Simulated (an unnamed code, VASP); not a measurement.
Be3WN4: results and run times by method

The system is a crystal of composition Be3WN4. A relaxation of cell and atoms at the r²SCAN+rVV10 level (8 atoms, 6×8×4 k mesh) needed 90 s in the unnamed code, on 4 threads of an Arm Neoverse V1.

Starting cell: 8 atoms, space group Pm, edges of 4.625, 3.038 and 5.197 Å, angles of 90°, 88.4° and 90°, 9.13 Å³ per atom. Relaxation of cell and atoms, run with the unnamed code. Settings: plane waves to 500 eV with PAW; a 6×8×4 k mesh; no spin polarisation. r²SCAN+rVV10 took 90 s on 4 threads of an Arm Neoverse V1. Result: relaxed volume 9.21 Å³/atom, gap 1.26 eV.

The cell is the same as at the start above. Single point with forces, stress and fields on a grid, computed with VASP 6.6.1. Settings: plane waves to 600 eV with PAW (Be, N, W_sv); a 4×6×4 k mesh; no spin polarisation; PBEsol. Result: gap 0.90 eV, pressure 1.1 GPa, largest force 0.218 eV/Å.

The r²SCAN+rVV10 run was launched with:
    dft run input.yaml --threads 4 --pin off --max-ram 4608MiB --backend cpu --events-out ev --progress --plain --runs-dir out

Times are wall-clock times, each measured once on a shared host, where other jobs can slow it. The unnamed code was a development build of December 2026, and later builds may differ in speed. Gaps are read on the k mesh, which can miss the band edges. Results belong to these settings; their convergence is not shown here.
